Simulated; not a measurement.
The cost of calculations on C4H9AlFN

C4H9AlFN (SMILES C=[C]([AlH][F])N(C)C) has 16 atoms, and is taken here as neutral and with spin multiplicity 3, which need not be its ground state. A run at the CCSD(T)/def2-SVP level (147 basis functions) took 1.8 min, on 4 threads of an Arm Neoverse V2. Every run below took under five minutes.

Neighbour distances include: Al–F 1.69 Å, Al–C 1.92 Å, C–N 1.38 to 1.45 Å, C–C 1.46 Å. Single points, computed with an electronic-structure code. Settings: unrestricted. Hardware for each run: 4 threads of an Arm Neoverse V2.

Method   Basis                       Energy (hartree)  Correlation energy (hartree)  Wall time  Notes
MP2      def2-TZVPP (354 functions)  −553.81082        −1.18184                      12 s       11 frozen orbitals
CCSD(T)  def2-SVP (147 functions)    −553.22605        −1.04069                      1.8 min    11 frozen orbitals

No cost ratio is given, since the runs differ in settings.

The CCSD(T)/def2-SVP run was launched with:
    dft run input.yaml --threads 4 --pin off --max-ram 7830MiB --events-out events.jsonl --progress --plain --runs-dir runs

Each time is the wall time of a single run on a host shared with other jobs, which makes it rough. The times of the program are those of a development build of December 2026. Unless noted, its times include a search for a lower state from other starts. The results hold for the settings shown, and need not be converged.
